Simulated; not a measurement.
C2H3S2 at 6 levels of theory: results, times and hardware

C2H3S2 (SMILES CC(=S)[S-]) has 7 atoms, and is taken here with a charge of −1 and with spin multiplicity 1. A run at the CCSD(T)/def2-TZVPPD level (227 basis functions) finished in 2.1 min, on 2 threads of an Arm Neoverse V1. Every run below took under five minutes.

Neighbour distances: C–S 1.68 Å, C–C 1.52 Å, C–H 1.09 to 1.10 Å. Single points, computed with an electronic-structure code. Settings: def2-TZVPPD (227 functions). Hardware for each run: 2 threads of an Arm Neoverse V1.

Method     Energy (hartree)  Correlation energy (hartree)  HOMO–LUMO gap (eV)  Wall time  Notes
PBE-D4     −874.08098        –                             –                   3.2 s
r²SCAN-D4  −874.41592        –                             –                   8.0 s
B3LYP-D4   −874.56527        –                             –                   5.0 s
PBE0-D4    −874.14623        –                             4.04                4.8 s
ωB97M-V    −874.43399        –                             –                   15 s
CCSD(T)    −873.39644        −0.77048                      –                   2.1 min    12 frozen orbitals

On like hardware and at like settings, r²SCAN-D4 took about 2.5 times as long as PBE-D4, ωB97M-V about 4.8 times and CCSD(T) about 39 times.

The CCSD(T) run was launched with:
    dft run in.yaml --threads 2 --pin off --events-out ev --progress --plain --max-ram 4352MiB

Each time is the wall time of a single run on a shared host, where other jobs can slow it. The times of the program are those of a development build of December 2026. Unless noted, its times include a search for a lower state from other starts. The results hold for the settings shown, and need not be converged.
